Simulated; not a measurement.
CH3B2Cl: results and run times by method

CH3B2Cl (SMILES C=BBCl) has 7 atoms, and is taken here as neutral and with spin multiplicity 1. A run at the r²SCAN-D4/def2-SVP level (75 basis functions) finished in 3.3 s, on 1 thread of an Intel Xeon at 2.5 GHz (Skylake/Cascade Lake). Every run below took under ten seconds.

Neighbour distances include: B–Cl 1.72 Å, B–C 1.39 Å, B–B 1.59 Å, C–H 1.08 Å. Single points, run with an electronic-structure code. Each one ran with 1 thread of an Intel Xeon at 2.5 GHz (Skylake/Cascade Lake).

Method     Basis                    Energy (hartree)  Wall time  Notes
r²SCAN-D4  def2-SVP (75 functions)  −549.47013        3.3 s      no search from other starts
HF         STO-3G (27 functions)    −542.41444        0.59 s

No cost ratio is given, since the runs differ in settings.

The r²SCAN-D4/def2-SVP run was launched with:
    dft run input.yaml --threads 1 --pin off --max-ram 2610MiB --events-out events.jsonl --progress --plain --runs-dir runs

Times are wall-clock times, each measured once on a shared host, where other jobs can slow it. The times of the program are those of a development build of December 2026. Unless noted, its times include a search for a lower state from other starts. Results belong to these settings; their convergence is not shown here.
